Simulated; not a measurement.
# How long does CCSD(T) take for CH7GeNSi?

CH7GeNSi (SMILES [SiH3]N=[CH][GeH3]) has 11 atoms, and is taken here as neutral and with spin multiplicity 1. A run at the CCSD(T)/def2-TZVPP level (250 basis functions) needed 3.4 min, on 4 threads of an Arm Neoverse V1.

Neighbour distances include: Ge–C 2.00 Å, Si–N 1.74 Å, C–N 1.26 Å, Ge–H 1.54 Å. Single points, run with an electronic-structure code. Each run used 4 threads of an Arm Neoverse V1.

| Method | Basis | Energy (hartree) | Correlation energy (hartree) | HOMO–LUMO gap (eV) | Dipole (D) | Wall time | Notes |
| --- | --- | --- | --- | --- | --- | --- | --- |
| PBE-D4 | def2-TZVPP (250 functions) | −2462.98855 | – | 2.97 | 0.85 | 2.9 s | also forces |
| r²SCAN-D4 | def2-TZVPP (250 functions) | −2463.48474 | – | 3.36 | 0.94 | 6.5 s | also forces |
| PBE0-D4 | def2-TZVPP (250 functions) | −2463.07955 | – | 5.25 | – | 3.7 s |  |
| ωB97M-V | def2-TZVPP (250 functions) | −2463.38478 | – | 9.61 | 1.17 | 15 s | also forces |
| ωB97X-V | def2-TZVPP (250 functions) | −2463.31148 | – | 9.82 | – | 10 s |  |
| B2PLYP | def2-TZVPP (250 functions) | −2463.00421 | – | – | – | 7.0 s | 16 frozen orbitals |
| MP2 | def2-QZVPP (483 functions) | −2461.81530 | −1.04694 | – | – | 34 s | 16 frozen orbitals |
| CCSD(T) | def2-TZVPP (250 functions) | −2461.53760 | −0.82506 | – | – | 3.4 min | 16 frozen orbitals |

At the same numerical settings on the same kind of machine, r²SCAN-D4/def2-TZVPP took about 2.2 times as long as PBE-D4/def2-TZVPP, and ωB97M-V/def2-TZVPP about 5.0 times. No ratio to PBE-D4/def2-TZVPP is drawn for the other higher levels, since the runs differ in settings.

The CCSD(T)/def2-TZVPP run was launched with `dft run in.yaml --threads 4 --pin off --events-out ev --progress --plain --max-ram 10444MiB`.

Each time is the wall time of a single run on a shared host, where other jobs can slow it. The program was a development build of December 2026, and later builds may differ in speed. Unless noted, its times include a search for a lower state from other starts. The results hold for the settings shown, and need not be converged.
